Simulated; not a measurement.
# Timings for Pb4S3: PBE, B3LYP and more

Pb4S3 has 7 atoms, and is taken here with a charge of +1 and with spin multiplicity 2. A run at the B3LYP-D4/def2-SVP level (158 basis functions) finished in 9.5 s, on 4 threads of an Arm Neoverse V1, building on an earlier run. Every run below took under a minute.

Neighbour distances: Pb–Pb 3.38 Å, Pb–S 2.69 to 2.73 Å. Single points, computed with an electronic-structure code. Settings: def2-SVP (158 functions); unrestricted; no search from other starts; core potential. Each run used 4 threads of an Arm Neoverse V1.
- PBE-D4 (started from an earlier run): 6.0 s; energy −1965.43176 hartree
- B3LYP-D4 (started from an earlier run): 9.5 s; energy −1966.12243 hartree
- PBE0-D4: 11 s; energy −1965.38804 hartree

No ratio to PBE-D4 is drawn for B3LYP-D4 or PBE0-D4, because of different settings or a start from an earlier run.

The B3LYP-D4 run was launched with `dft run in.yaml --threads 4 --pin off --events-out ev --progress --plain --max-ram 4787MiB`.

Times are wall-clock times, each measured once on a shared host, where other jobs can slow it. The program was a development build of December 2026, and later builds may differ in speed. The results hold for the settings shown, and need not be converged.
